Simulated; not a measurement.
AlSi2PH6 at 2 levels of theory: results, times and hardware

AlSi2PH6 has 10 atoms, and is taken here as neutral and with spin multiplicity 1. A run at the r²SCAN-D4/def2-SVP level (102 basis functions) finished in 1.1 s, on 2 threads of an Intel Xeon 6975P-C (Granite Rapids). Every run below took under ten seconds.

Neighbour distances include: Si–P 2.25 Å, Al–P 2.40 Å, Si–Si 2.33 Å, Al–Si 2.49 Å. Single points, computed with an electronic-structure code. Hardware for each run: 2 threads of an Intel Xeon 6975P-C (Granite Rapids).

Method     Basis                     Energy (hartree)  HOMO–LUMO gap (eV)  Wall time  Notes
r²SCAN-D4  def2-SVP (102 functions)  −1165.86641       2.85                1.1 s      no search from other starts
HF         STO-3G (42 functions)     −1150.56972       –                   0.14 s

No ratio is drawn from the two times, since the runs differ in settings.

The r²SCAN-D4/def2-SVP run was launched with:
    dft run input.yaml --threads 2 --pin off --max-ram 4350MiB --events-out events.jsonl --progress --plain --runs-dir runs

Each time is the wall time of a single run on a host shared with other jobs, which makes it rough. The times of the program are those of a development build of December 2026. Unless noted, its times include a search for a lower state from other starts. The results hold for the settings shown, and need not be converged.
